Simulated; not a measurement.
# C2H10O3Si2Zr: results and run times by method

C2H10O3Si2Zr has 18 atoms, and is taken here as neutral and with spin multiplicity 3, which need not be its ground state. A run at the PBE0-D4/def2-TZVP level (329 basis functions) needed 1.7 min, on 4 threads of an Arm Neoverse V1. Every run below took under five minutes.

Neighbour distances include: Zr–Si 3.33 Å, Zr–O 1.96 Å, Zr–C 2.23 Å, Si–O 1.68 Å. Single points, computed with an electronic-structure code. Settings: def2-TZVP (329 functions); unrestricted; no search from other starts; core potential. Each run used 4 threads of an Arm Neoverse V1.

| Method | Energy (hartree) | Wall time | Notes |
| --- | --- | --- | --- |
| PBE-D4 | −933.63245 | 27 s | started from an earlier run |
| r²SCAN-D4 | −934.08113 | 60 s | started from an earlier run |
| PBE0-D4 | −933.66447 | 1.7 min |  |

No ratio to PBE-D4 is drawn for r²SCAN-D4 or PBE0-D4, because of different settings or a start from an earlier run.

The PBE0-D4 run was launched with `dft run in.yaml --threads 4 --pin off --events-out ev --progress --plain --max-ram 4787MiB`.

Times are wall-clock times, each measured once on a host shared with other jobs, which makes it rough. The times of the program are those of a development build of December 2026. Results belong to these settings; their convergence is not shown here.
